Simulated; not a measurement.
# CH3ClF2OSi: results and run times by method

CH3ClF2OSi (SMILES FC(F)(Cl)O[SiH3]) has 9 atoms, and is taken here as neutral and with spin multiplicity 1. A run at the CCSD(T)/def2-TZVPP level (250 basis functions) finished in 3.2 min, on 4 threads of an Arm Neoverse V2. Every run below took under five minutes.

Neighbour distances include: C–Cl 1.80 Å, Si–O 1.68 Å, C–F 1.33 to 1.34 Å, C–O 1.33 Å. Single points, run with an electronic-structure code. Each one ran with 4 threads of an Arm Neoverse V2.

| Method | Basis | Energy (hartree) | Correlation energy (hartree) | HOMO–LUMO gap (eV) | Dipole (D) | Wall time | Notes |
| --- | --- | --- | --- | --- | --- | --- | --- |
| LDA | def2-TZVPP (250 functions) | −1059.91699 | – | 6.58 | – | 1.2 s |  |
| BLYP-D4 | def2-TZVPP (250 functions) | −1064.67950 | – | 6.68 | – | 1.9 s |  |
| B97M-V | def2-TZVPP (250 functions) | −1064.42467 | – | 7.48 | – | 8.0 s |  |
| r²SCAN-D4 | def2-TZVPP (250 functions) | −1064.52171 | – | 7.40 | 2.03 | 4.8 s | also forces |
| CAM-B3LYP-D4 | def2-TZVPP (250 functions) | −1064.65601 | – | 11.72 | – | 3.2 s |  |
| HSE06-D4 | def2-TZVPP (250 functions) | −1064.10318 | – | 8.44 | – | 3.0 s |  |
| PBE0-D4 | def2-TZVPP (250 functions) | −1064.13106 | – | 9.23 | – | 2.8 s |  |
| B2PLYP | def2-TZVPP (250 functions) | −1064.27594 | – | – | – | 5.5 s | 14 frozen orbitals |
| MP2 | def2-QZVPP (458 functions) | −1063.33391 | −1.30806 | – | – | 19 s | 14 frozen orbitals |
| RPA@PBE | def2-TZVPP (250 functions) | −1063.79233 | −1.88690 | – | – | 4.4 s | 14 frozen orbitals |
| CCSD(T) | def2-TZVPP (250 functions) | −1063.27077 | −1.28079 | – | – | 3.2 min | 14 frozen orbitals |

On like hardware and at like settings, B2PLYP/def2-TZVPP took about 4.6 times as long as LDA/def2-TZVPP, RPA@PBE/def2-TZVPP about 3.7 times and CCSD(T)/def2-TZVPP about 160 times. No ratio to LDA/def2-TZVPP is drawn for r²SCAN-D4/def2-TZVPP or MP2/def2-QZVPP, since the runs differ in settings.

The CCSD(T)/def2-TZVPP run was launched with `dft run in.yaml --threads 4 --pin off --events-out ev --progress --plain --max-ram 10444MiB`.

Times are wall-clock times, each measured once on a host shared with other jobs, which makes it rough. The program was a development build of December 2026, and later builds may differ in speed. Unless noted, its times include a search for a lower state from other starts. Results belong to these settings; their convergence is not shown here.
